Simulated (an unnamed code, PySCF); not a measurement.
# What PBE and CCSD(T) cost for TiN4H10S

TiN4H10S has 16 atoms, and is taken here as neutral and with spin multiplicity 1. A run at the CCSD(T)/def2-SVP level (155 basis functions) finished in PySCF, on 4 threads of an Intel Xeon 6975P-C (Granite Rapids).

Neighbour distances: Ti–N 1.86 to 1.91 Å, S–H 1.35 to 1.37 Å, N–H 1.01 to 1.02 Å. No bond of normal length joins TiN4H8 and H2S, which come within 2.15 Å. Single points, run with the unnamed code. Settings: def2-TZVPP.

| Method | Energy (hartree) | Dipole (D) | Wall time | Hardware | Notes |
| --- | --- | --- | --- | --- | --- |
| LDA | −1467.70051 | 2.32 | 5.8 s | 8 threads, Intel Xeon at 2.5 GHz (Skylake/Cascade Lake) | also forces |
| PBE-D4 | −1472.29663 | 2.21 | 7.3 s | 8 threads, Intel Xeon at 2.5 GHz (Skylake/Cascade Lake) | also forces |
| B97M-V | −1472.58311 | 2.11 | 20 s | 8 threads, Intel Xeon at 2.5 GHz (Skylake/Cascade Lake) | also forces |
| r²SCAN-D4 | −1472.76650 | 2.25 | 11 s | 8 threads, Intel Xeon at 2.5 GHz (Skylake/Cascade Lake) | also forces |
| B3LYP-D4 | −1473.00398 | 2.12 | 17 s | 8 threads, Intel Xeon at 2.5 GHz (Skylake/Cascade Lake) | also forces |
| PBE0-D4 | −1472.33889 | 2.19 | 16 s | 8 threads, Intel Xeon at 2.5 GHz (Skylake/Cascade Lake) | also forces |
| ωB97M-V | −1472.74222 | 2.04 | 30 s | 8 threads, Intel Xeon at 2.5 GHz (Skylake/Cascade Lake) | also forces |
| PBE-QIDH | −1472.09570 | – | 21 s | 8 threads, Intel Xeon at 2.5 GHz (Skylake/Cascade Lake) |  |
| MP2 | −1471.28950 | – | 16 s | 8 threads, Intel Xeon at 2.5 GHz (Skylake/Cascade Lake) |  |
| CCSD(T) | −1471.40980 | – | 16 s | 1 × NVIDIA H100 + 2 threads, AMD EPYC 7R13 (Zen 3) |  |

On like hardware and at like settings, r²SCAN-D4 took about 1.5 times as long as PBE-D4, and ωB97M-V about 4.1 times. No ratio to PBE-D4 is drawn for PBE-QIDH, MP2 or CCSD(T), since the runs differ in hardware or settings.

Another geometry was used too. Neighbour distances: Ti–N 1.86 to 1.91 Å, S–H 1.35 to 1.37 Å, N–H 1.01 to 1.02 Å. No bond of normal length joins TiN4H8 and H2S, which come within 2.16 Å. Single points, computed with PySCF 2.14.0. Settings: density fitting. Each one ran with 4 threads of an Intel Xeon 6975P-C (Granite Rapids).

| Method | Basis | Energy (hartree) | Correlation energy (hartree) | HOMO–LUMO gap (eV) | Dipole (D) | Notes |
| --- | --- | --- | --- | --- | --- | --- |
| PBE-D4 | def2-TZVPP (370 functions) | −1472.29675 | – | 3.72 | 2.20 |  |
| r²SCAN-D4 | def2-TZVPP (370 functions) | −1472.76673 | – | 4.11 | 2.24 |  |
| PBE0-D4 | def2-TZVPP (370 functions) | −1472.33896 | – | 6.09 | 2.18 |  |
| B2PLYP | def2-TZVPP (370 functions) | −1472.46494 | – | – | – | 14 frozen orbitals |
| MP2 | def2-TZVPP (370 functions) | −1471.28914 | −1.51981 | – | – | 14 frozen orbitals |
| CCSD(T) | def2-SVP (155 functions) | −1470.50359 | −1.26897 | – | – | 14 frozen orbitals |

The CCSD(T)/def2-SVP run was launched with `python input.py`.

Each time is the wall time of a single run on a host shared with other jobs, which makes it rough. Other jobs may have used the GPU too. The times of the unnamed code are those of a development build of December 2026. Unless noted, its times include a search for a lower state from other starts. Results belong to these settings; their convergence is not shown here.
